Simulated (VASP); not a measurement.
# Timings for SrAgSe2: PBE, HSE06 and more

The system is a crystal of composition SrAgSe2. A run at the HSE06 level (8 atoms, 2×2×2 k mesh) took 13 min in VASP, with 1 MPI rank on an Intel Xeon Platinum 8259CL (Cascade Lake).

Cell: 8 atoms, space group I-42d, edges of 6.351, 6.351 and 7.323 Å, angles of 64.3°, 64.3° and 90°, 29.16 Å³ per atom. Single points with forces and stress, run with VASP 6.6.1. Settings: no spin polarisation.
- PBE+U (plane waves to 500 eV with PAW (Ag, Se, Sr_sv); 3×3×3 mesh; U = 8 eV on Ag): 66 s with 1 MPI rank on an AMD EPYC 7R43 (Zen 3); no gap, pressure 11.7 GPa, largest force 3.350 eV/Å
- RPBE (plane waves to 500 eV with PAW (Ag, Se, Sr_sv); 3×3×3 mesh): 83 s with 1 MPI rank on an AMD EPYC 7R43 (Zen 3); no gap, pressure 13.1 GPa, largest force 3.606 eV/Å
- HSE06 (plane waves to 400 eV with PAW (Ag, Se, Sr_sv); 2×2×2 mesh): 13 min with 1 MPI rank on an Intel Xeon Platinum 8259CL (Cascade Lake); no gap, pressure 10.8 GPa, largest force 3.688 eV/Å

No ratio to PBE+U is drawn for HSE06, since the runs differ in hardware and settings. The forces show that the atoms are well away from equilibrium. The time of HSE06 includes a first step with PBE, which took 46 s. A busy host probably lengthened the run of RPBE.

Each step of the HSE06 run was launched with `mpirun -np 1 vasp_std > vasp.out`.

Each time is the wall time of a single run on a shared host, where other jobs can slow it. The 2×2×2 mesh is coarse, and a denser one would cost more. The results hold for the settings shown, and need not be converged.
